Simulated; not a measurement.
# What PBEsol and HSE06 cost for MoB63N64

The system is a supercell of composition MoB63N64 with a charge of +2 per cell. A run at the HSE06 level (128 atoms, 1×1×1 shifted k mesh) needed 34 s, on one NVIDIA GB200 GPU and 8 threads of an Arm Neoverse V2. Every run below took under a minute.

Cell: 128 atoms, edges of 10.199 Å, angles of 60°, 5.86 Å³ per atom. Single point with forces, populations and analysis of states, computed with an electronic-structure code. Settings: plane waves to 420 eV with PAW; a 1×1×1 shifted k mesh; spin-polarised; symmetry off. HSE06 took 34 s on one NVIDIA GB200 GPU and 8 threads of an Arm Neoverse V2. Result: gap 1.95 eV, largest force 0.467 eV/Å, net moment 1.00 μB.

Starting cell: 128 atoms, edges of 10.199 Å, angles of 60°, 5.86 Å³ per atom. Its atoms' positions may differ from those above. Relaxation of the atoms, computed with an electronic-structure code. Further output: populations. Settings: plane waves to 420 eV with PAW; a 1×1×1 shifted k mesh; spin-polarised; symmetry off. PBEsol took 11 s on one NVIDIA GB200 GPU and 8 threads of an Arm Neoverse V2. Result: gap 0.15 eV, net moment 1.00 μB.

The HSE06 run was launched with `dft run in.yaml --threads 8 --pin off --max-ram 118750MiB --runs-dir r --events-out ev --progress --plain --backend cuda --devices 0, --max-vram 170GiB`.

Times are wall-clock times, each measured once on a host shared with other jobs, which makes it rough. Other jobs may have used the GPU too. The times of the program are those of a development build of December 2026. With spin, its times can include a search for a lower state. Gaps lie between the cell's highest filled and lowest empty level on the k mesh. The 1×1×1 mesh is coarse, and a denser one would cost more. Results belong to these settings; their convergence is not shown here.
